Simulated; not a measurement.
# Timings for CH4AlClO2: BLYP, CCSD(T) and more

CH4AlClO2 (SMILES C[O][Al]([OH])[Cl]) has 9 atoms, and is taken here as neutral and with spin multiplicity 1. A run at the CCSD(T)/def2-TZVPP level (233 basis functions) finished in 51 s, on 4 threads of an Intel Xeon at 2.6 GHz.

Neighbour distances include: Al–Cl 2.09 Å, Al–O 1.67 to 1.68 Å, C–O 1.40 Å, O–H 0.96 Å. Single points, run with an electronic-structure code. Hardware for each run: 4 threads of an Intel Xeon at 2.6 GHz.

| Method | Basis | Energy (hartree) | Correlation energy (hartree) | HOMO–LUMO gap (eV) | Dipole (D) | Wall time | Notes |
| --- | --- | --- | --- | --- | --- | --- | --- |
| BLYP-D4 | def2-TZVPP (233 functions) | −893.84417 | – | 5.30 | – | 1.4 s |  |
| revPBE-D4 | def2-TZVPP (233 functions) | −893.68419 | – | 5.44 | – | 1.5 s |  |
| B97M-V | def2-TZVPP (233 functions) | −893.65006 | – | 5.96 | – | 5.5 s |  |
| r²SCAN-D4 | def2-TZVPP (233 functions) | −893.72323 | – | 6.17 | 0.31 | 2.9 s | also forces |
| HSE06-D4 | def2-TZVPP (233 functions) | −893.37914 | – | 7.00 | – | 2.2 s |  |
| PBE0-D4 | def2-TZVPP (233 functions) | −893.40227 | – | 7.78 | – | 2.0 s |  |
| r²SCAN0-D4 | def2-TZVPP (233 functions) | −893.68934 | – | 8.30 | – | 3.0 s |  |
| PBE-QIDH | def2-TZVPP (233 functions) | −893.20571 | – | – | – | 3.4 s | 13 frozen orbitals |
| MP2 | def2-QZVPP (431 functions) | −892.65001 | −0.98686 | – | – | 12 s | 13 frozen orbitals |
| RPA@PBE | def2-TZVPP (233 functions) | −893.02053 | −1.44450 | – | – | 3.9 s | 13 frozen orbitals |
| CCSD(T) | def2-TZVPP (233 functions) | −892.61205 | −0.97845 | – | – | 51 s | 13 frozen orbitals |

With matching settings and hardware, PBE-QIDH/def2-TZVPP took about 2.4 times as long as BLYP-D4/def2-TZVPP, RPA@PBE/def2-TZVPP about 2.8 times and CCSD(T)/def2-TZVPP about 36 times. No ratio to BLYP-D4/def2-TZVPP is drawn for r²SCAN-D4/def2-TZVPP or MP2/def2-QZVPP, since the runs differ in settings.

The CCSD(T)/def2-TZVPP run was launched with `dft run in.yaml --threads 4 --pin off --events-out ev --progress --plain --max-ram 10444MiB`.

Times are wall-clock times, each measured once on a host shared with other jobs, which makes it rough. The program was a development build of December 2026, and later builds may differ in speed. Unless noted, its times include a search for a lower state from other starts. Results belong to these settings; their convergence is not shown here.
